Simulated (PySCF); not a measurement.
# The cost of calculations on C7H6

C7H6 (SMILES C=CC#CC#CC) has 13 atoms, and is taken here as neutral and with spin multiplicity 1. A TDDFT calculation at the PBE0/def2-SVPD level (188 basis functions) finished in 25 s in PySCF, on 1 thread of an Arm Neoverse V1. Every run below took under a minute.

Neighbour distances: C–C 1.21 to 1.44 Å, C–H 1.08 to 1.09 Å. TDDFT calculations with polarisability, run with PySCF 2.14.0 (with in-house routines). Settings: density fitting. Each run used 1 thread of an Arm Neoverse V1.

| Method | Basis | Lowest singlet excitation (eV) | HOMO–LUMO gap (eV) | Wall time | Notes |
| --- | --- | --- | --- | --- | --- |
| KT3 | def2-SVP (128 functions) | 3.77 | 3.44 | 15 s | 6 singlets and 5 triplets |
| PBE0 | def2-SVPD (188 functions) | 4.04 | 5.17 | 25 s | 6 singlets and 2 triplets; also fields on a grid |

No ratio is drawn from the two times, since the runs differ in settings.

Times are wall-clock times, each measured once on a host shared with other jobs, which makes it rough. Results belong to these settings; their convergence is not shown here.
